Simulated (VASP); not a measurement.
YZnSi at 2 levels of theory: results, times and hardware

The system is a crystal of composition YZnSi. A relaxation of cell and atoms at the r²SCAN-D4 level (3 atoms, 5×5×4 k mesh) finished in 4.9 min in VASP, with 1 MPI rank on an Intel Xeon. Every run below took under ten minutes.

Starting cell: 3 atoms, space group P-6m2, edges of 4.082, 4.082 and 4.072 Å, angles of 90°, 90° and 120°, 19.58 Å³ per atom. Relaxations of cell and atoms, run with VASP 6.6.1. Settings: a 5×5×4 k mesh; no spin polarisation. Each one ran with 1 MPI rank on an Intel Xeon.

Method     Basis                       Relaxed volume (Å³/atom)  Gap (eV)  Wall time
LDA        PAW (Si, Y_sv, Zn), 500 eV  18.53                     none      69 s
r²SCAN-D4  PAW (Si, Y_sv, Zn), 550 eV  19.40                     none      4.9 min

No cost ratio is given, since the runs differ in settings. The time of r²SCAN-D4 includes a first relaxation with PBE, which took 54 s.

Each step of the r²SCAN-D4 run was launched with:
    mpirun -np 1 vasp_std > vasp.out

Times are wall-clock times, each measured once on a shared host, where other jobs can slow it. The results hold for the settings shown, and need not be converged.
